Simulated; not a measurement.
# What HF and r²SCAN cost for C5H7ClOSi

C5H7ClOSi (SMILES [SiH3]OC1=C(Cl)C=CC1) has 15 atoms, and is taken here as neutral and with spin multiplicity 1. A run at the r²SCAN-D4/def2-SVP level (155 basis functions) took 3.6 s, on 2 threads of an Intel Xeon at 2.7 GHz. Every run below took under ten seconds.

Neighbour distances include: C–Cl 1.72 Å, Si–O 1.63 Å, C–O 1.33 Å, C–C 1.34 to 1.50 Å. Single points, run with an electronic-structure code. Each one ran with 2 threads of an Intel Xeon at 2.7 GHz.

| Method | Basis | Energy (hartree) | Wall time | Notes |
| --- | --- | --- | --- | --- |
| r²SCAN-D4 | def2-SVP (155 functions) | −1018.99932 | 3.6 s | no search from other starts |
| HF | STO-3G (55 functions) | −1005.09466 | 0.67 s |  |

No cost ratio is given, since the runs differ in settings.

The r²SCAN-D4/def2-SVP run was launched with `dft run input.yaml --threads 2 --pin off --max-ram 5220MiB --events-out events.jsonl --progress --plain --runs-dir runs`.

Each time is the wall time of a single run on a host shared with other jobs, which makes it rough. The times of the program are those of a development build of December 2026. Unless noted, its times include a search for a lower state from other starts. Results belong to these settings; their convergence is not shown here.
